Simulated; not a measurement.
# Timings for BaMgLaTaO6: PBE and r²SCAN

The system is a crystal of composition BaMgLaTaO6. A run at the r²SCAN level (10 atoms, 6×6×6 k mesh) took 71 s, on 2 threads of an Intel Xeon Platinum 8259CL (Cascade Lake).

Cell: 10 atoms, space group F-43m, edges of 5.746 Å, angles of 60°, 13.41 Å³ per atom. Single points with forces, stress, Bader charges and fields on a grid, computed with an electronic-structure code. Settings: plane waves to 500 eV with PAW; a 6×6×6 k mesh; no spin polarisation. Each one ran with 2 threads of an Intel Xeon Platinum 8259CL (Cascade Lake).

| Method | Gap (eV) | Pressure (GPa) | Largest force (eV/Å) | Wall time |
| --- | --- | --- | --- | --- |
| PBE | 3.02 | −1.1 | 0.092 | 81 s |
| r²SCAN | 3.56 | −4.8 | 0.304 | 71 s |

No cost ratio is given, since the runs differ in settings. The gap is 0.54 eV wider with r²SCAN than with PBE.

The r²SCAN run was launched with `dft run input.yaml --threads 2 --pin off --max-ram 4096MiB --backend cpu --events-out ev --progress --plain --runs-dir out`.

Times are wall-clock times, each measured once on a host shared with other jobs, which makes it rough. The times of the program are those of a development build of December 2026. Gaps are read on the k mesh, which can miss the band edges. The results hold for the settings shown, and need not be converged.
